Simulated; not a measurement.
# The cost of calculations on C4H6BNS

C4H6BNS (SMILES Bc1cscc1N) has 13 atoms, and is taken here as neutral and with spin multiplicity 1. A run at the CCSD(T)/def2-SVP level (132 basis functions) took 18 s, on 2 threads of an Intel Xeon Platinum 8375C (Ice Lake). Every run below took under a minute.

Neighbour distances include: C–S 1.70 to 1.74 Å, C–N 1.38 Å, C–C 1.38 to 1.46 Å, B–C 1.52 Å. Single points, run with an electronic-structure code. Each run used 2 threads of an Intel Xeon Platinum 8375C (Ice Lake).

| Method | Basis | Energy (hartree) | Correlation energy (hartree) | Wall time | Notes |
| --- | --- | --- | --- | --- | --- |
| MP2 | def2-TZVPP (312 functions) | −632.81713 | −1.11752 | 13 s | 11 frozen orbitals |
| CCSD(T) | def2-SVP (132 functions) | −632.29172 | −0.99455 | 18 s | 11 frozen orbitals |

No ratio is drawn from the two times, since the runs differ in settings.

Another geometry was used too. Neighbour distances include: C–S 1.70 to 1.73 Å, C–N 1.36 Å, C–C 1.36 to 1.45 Å, B–C 1.52 Å. Single point, run with an electronic-structure code. Settings: def2-SVP (132 functions); no search from other starts. r²SCAN-D4 took 2.2 s on 2 threads of an Intel Xeon Platinum 8375C (Ice Lake). Result: energy −633.34225 hartree, HOMO–LUMO gap 2.50 eV.

The CCSD(T)/def2-SVP run was launched with `dft run input.yaml --threads 2 --pin off --max-ram 5220MiB --events-out events.jsonl --progress --plain --runs-dir runs`.

Each time is the wall time of a single run on a shared host, where other jobs can slow it. The times of the program are those of a development build of December 2026. Unless noted, its times include a search for a lower state from other starts. Results belong to these settings; their convergence is not shown here.
